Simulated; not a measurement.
# How long does CCSD(T) take for C4H3FN2Se?

C4H3FN2Se (SMILES C=Cc1n[se]nc1F) has 11 atoms, and is taken here as neutral and with spin multiplicity 1. A run at the CCSD(T)/def2-SVP level (145 basis functions) needed 46 s, on 4 threads of an Arm Neoverse V1.

Neighbour distances include: N–Se 1.81 Å, C–F 1.33 Å, C–N 1.29 to 1.32 Å, C–C 1.34 to 1.46 Å. Single points, run with an electronic-structure code. Hardware for each run: 4 threads of an Arm Neoverse V1.

| Method | Basis | Energy (hartree) | Correlation energy (hartree) | Wall time | Notes |
| --- | --- | --- | --- | --- | --- |
| MP2 | def2-TZVPP (307 functions) | −2763.01916 | −1.54370 | 12 s | 16 frozen orbitals |
| CCSD(T) | def2-SVP (145 functions) | −2762.07844 | −1.33473 | 46 s | 16 frozen orbitals |

No ratio is drawn from the two times, since the runs differ in settings.

Another geometry was used too. Neighbour distances include: N–Se 1.76 Å, C–F 1.33 Å, C–N 1.30 to 1.32 Å, C–C 1.33 to 1.45 Å. Single point, computed with an electronic-structure code. Settings: def2-SVP (145 functions); no search from other starts. r²SCAN-D4 took 2.2 s on 4 threads of an Arm Neoverse V1. Result: energy −2764.31988 hartree.

The CCSD(T)/def2-SVP run was launched with `dft run input.yaml --threads 4 --pin off --max-ram 7830MiB --events-out events.jsonl --progress --plain --runs-dir runs`.

Times are wall-clock times, each measured once on a host shared with other jobs, which makes it rough. The times of the program are those of a development build of December 2026. Unless noted, its times include a search for a lower state from other starts. The results hold for the settings shown, and need not be converged.
